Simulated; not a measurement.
How long does PBE0 take for W2N6H12?

W2N6H12 has 20 atoms, and is taken here with a charge of −1 and with spin multiplicity 2. A run at the PBE0-D4/def2-SVP level (208 basis functions) finished in 15 s, on 4 threads of an Arm Neoverse V1.

Neighbour distances: W–W 2.28 Å, W–N 1.98 Å, N–H 1.02 Å. Single points, computed with an electronic-structure code. Settings: def2-SVP (208 functions); unrestricted; no search from other starts; core potential. Hardware for each run: 4 threads of an Arm Neoverse V1.

Method   Energy (hartree)  Wall time  Notes
LDA      −466.91706        4.0 s      started from an earlier run
PBE-D4   −469.55487        9.0 s      started from an earlier run
PBE0-D4  −469.43564        15 s

No ratio to PBE-D4 is drawn for PBE0-D4, since the runs differ in settings. The highest filled level lies above zero in at least one run, where the extra charge is then held only by the finite basis.

The PBE0-D4 run was launched with:
    dft run in.yaml --threads 4 --pin off --events-out ev --progress --plain --max-ram 4787MiB

Each time is the wall time of a single run on a shared host, where other jobs can slow it. The program was a development build of December 2026, and later builds may differ in speed. Results belong to these settings; their convergence is not shown here.
